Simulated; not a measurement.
# The cost of calculations on Si3HOF

Si3HOF (SMILES O=[SiH][Si]#[Si]F) has 6 atoms, and is taken here as neutral and with spin multiplicity 1. A run at the r²SCAN-D4/def2-SVP level (87 basis functions) took 1.4 s, on 1 thread of an Intel Xeon 6975P-C (Granite Rapids).

Neighbour distances: Si–Si 2.21 to 2.28 Å, Si–F 1.68 Å, Si–O 1.52 Å, Si–H 1.48 Å. Single points, computed with an electronic-structure code. Each one ran with 1 thread of an Intel Xeon 6975P-C (Granite Rapids).

| Method | Basis | Energy (hartree) | HOMO–LUMO gap (eV) | Wall time | Notes |
| --- | --- | --- | --- | --- | --- |
| r²SCAN-D4 | def2-SVP (87 functions) | −1043.49797 | 0.76 | 1.4 s | no search from other starts |
| HF | STO-3G (38 functions) | −1029.04472 | – | 0.34 s |  |

No cost ratio is given, since the runs differ in settings.

The r²SCAN-D4/def2-SVP run was launched with `dft run input.yaml --threads 1 --pin off --max-ram 2610MiB --events-out events.jsonl --progress --plain --runs-dir runs`.

Each time is the wall time of a single run on a host shared with other jobs, which makes it rough. The times of the program are those of a development build of December 2026. Unless noted, its times include a search for a lower state from other starts. Results belong to these settings; their convergence is not shown here.
